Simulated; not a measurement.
# How long does r²SCAN take for C2H6InN?

C2H6InN (SMILES [InH2-]=[N+]1CC1) has 10 atoms, and is taken here as neutral and with spin multiplicity 1. A run at the r²SCAN-D4/def2-SVP level (98 basis functions) needed 2.3 s, on 2 threads of an Arm Neoverse V1. Every run below took under ten seconds.

Neighbour distances include: In–N 2.06 Å, C–N 1.44 Å, C–C 1.48 Å, In–H 1.72 to 1.73 Å. Single points, run with an electronic-structure code. Hardware for each run: 2 threads of an Arm Neoverse V1.

| Method | Basis | Energy (hartree) | HOMO–LUMO gap (eV) | Wall time | Notes |
| --- | --- | --- | --- | --- | --- |
| r²SCAN-D4 | def2-SVP (98 functions) | −324.51148 | 3.28 | 2.3 s | no search from other starts; core potential |
| HF | STO-3G (48 functions) | −5814.87034 | – | 0.42 s |  |

No cost ratio is given, since the runs differ in settings.

The r²SCAN-D4/def2-SVP run was launched with `dft run input.yaml --threads 2 --pin off --max-ram 5220MiB --events-out events.jsonl --progress --plain --runs-dir runs`.

Times are wall-clock times, each measured once on a shared host, where other jobs can slow it. The times of the program are those of a development build of December 2026. Unless noted, its times include a search for a lower state from other starts. Results belong to these settings; their convergence is not shown here.
